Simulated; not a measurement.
# How long does r²SCAN take for SiPNH4F?

SiPNH4F (SMILES F[SiH]NP) has 8 atoms, and is taken here as neutral and with spin multiplicity 2. A run at the r²SCAN-D4/def2-SVP level (84 basis functions) finished in 1.7 s, on 1 thread of an AMD EPYC 9R45 (Zen 5).

Neighbour distances include: Si–F 1.62 Å, P–N 1.70 Å, Si–N 1.73 Å, P–H 1.40 to 1.41 Å. Single points, computed with an electronic-structure code. Settings: unrestricted. Hardware for each run: 1 thread of an AMD EPYC 9R45 (Zen 5).
- r²SCAN-D4 (def2-SVP, 84 functions; no search from other starts): 1.7 s; energy −787.42021 hartree
- HF (STO-3G, 32 functions): 0.14 s; energy −776.60194 hartree

No cost ratio is given, since the runs differ in settings.

The r²SCAN-D4/def2-SVP run was launched with `dft run input.yaml --threads 1 --pin off --max-ram 2610MiB --events-out events.jsonl --progress --plain --runs-dir runs`.

Times are wall-clock times, each measured once on a shared host, where other jobs can slow it. The times of the program are those of a development build of December 2026. Unless noted, its times include a search for a lower state from other starts. The results hold for the settings shown, and need not be converged.
